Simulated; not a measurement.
C3H10BPS at 2 levels of theory: results, times and hardware

C3H10BPS (SMILES C[S+]1C[B-]1(C)P) has 16 atoms, and is taken here as neutral and with spin multiplicity 1. A run at the r²SCAN-D4/def2-SVP level (142 basis functions) took 1.1 s, on 4 threads of an Intel Xeon 6975P-C (Granite Rapids). Every run below took under ten seconds.

Neighbour distances include: C–S 1.82 to 1.84 Å, B–S 2.19 Å, B–P 1.93 Å, B–C 1.56 to 1.59 Å. Single points, run with an electronic-structure code. Each one ran with 4 threads of an Intel Xeon 6975P-C (Granite Rapids).

Method     Basis                     Energy (hartree)  Wall time  Notes
r²SCAN-D4  def2-SVP (142 functions)  −884.25569        1.1 s      no search from other starts
HF         STO-3G (48 functions)     −872.52935        0.16 s

No cost ratio is given, since the runs differ in settings.

The r²SCAN-D4/def2-SVP run was launched with:
    dft run input.yaml --threads 4 --pin off --max-ram 7830MiB --events-out events.jsonl --progress --plain --runs-dir runs

Times are wall-clock times, each measured once on a host shared with other jobs, which makes it rough. The times of the program are those of a development build of December 2026. Unless noted, its times include a search for a lower state from other starts. The results hold for the settings shown, and need not be converged.
